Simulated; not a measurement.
# Timings for C3H9Sn: r²SCAN, CCSD(T) and more

C3H9Sn (SMILES C[CH2][SnH][CH3]) has 13 atoms, and is taken here as neutral and with spin multiplicity 2. A run at the CCSD(T)/def2-SVP level (113 basis functions) finished in 76 s, on 2 threads of an Arm Neoverse V2. Every run below took under five minutes.

Neighbour distances: Sn–C 2.17 to 2.19 Å, C–C 1.52 Å, Sn–H 1.74 Å, C–H 1.10 Å. Single points, computed with an electronic-structure code. Settings: unrestricted; core potential. Each run used 2 threads of an Arm Neoverse V2.

| Method | Basis | Energy (hartree) | Correlation energy (hartree) | Dipole (D) | Wall time | Notes |
| --- | --- | --- | --- | --- | --- | --- |
| PBE0 | def2-TZVPD (248 functions) | −333.88915 | – | 0.86 | 16 s | also forces |
| MP2 | def2-TZVPP (269 functions) | −333.05672 | −0.85583 | – | 15 s | 7 frozen orbitals |
| CCSD(T) | def2-SVP (113 functions) | −332.68155 | −0.62085 | – | 76 s | 7 frozen orbitals |

No ratio to PBE0/def2-TZVPD is drawn for MP2/def2-TZVPP or CCSD(T)/def2-SVP, since the runs differ in settings.

Another geometry was used too. Neighbour distances: Sn–C 2.26 to 2.31 Å, C–C 1.51 Å, Sn–H 1.80 Å, C–H 1.08 to 1.09 Å. Single point, computed with an electronic-structure code. Settings: def2-SVP (113 functions); unrestricted; no search from other starts; core potential. r²SCAN-D4 took 4.5 s on 2 threads of an Arm Neoverse V2. Result: energy −333.88971 hartree.

The CCSD(T)/def2-SVP run was launched with `dft run input.yaml --threads 2 --pin off --max-ram 4350MiB --events-out events.jsonl --progress --plain --runs-dir runs`.

Times are wall-clock times, each measured once on a shared host, where other jobs can slow it. The times of the program are those of a development build of December 2026. Unless noted, its times include a search for a lower state from other starts. Results belong to these settings; their convergence is not shown here.
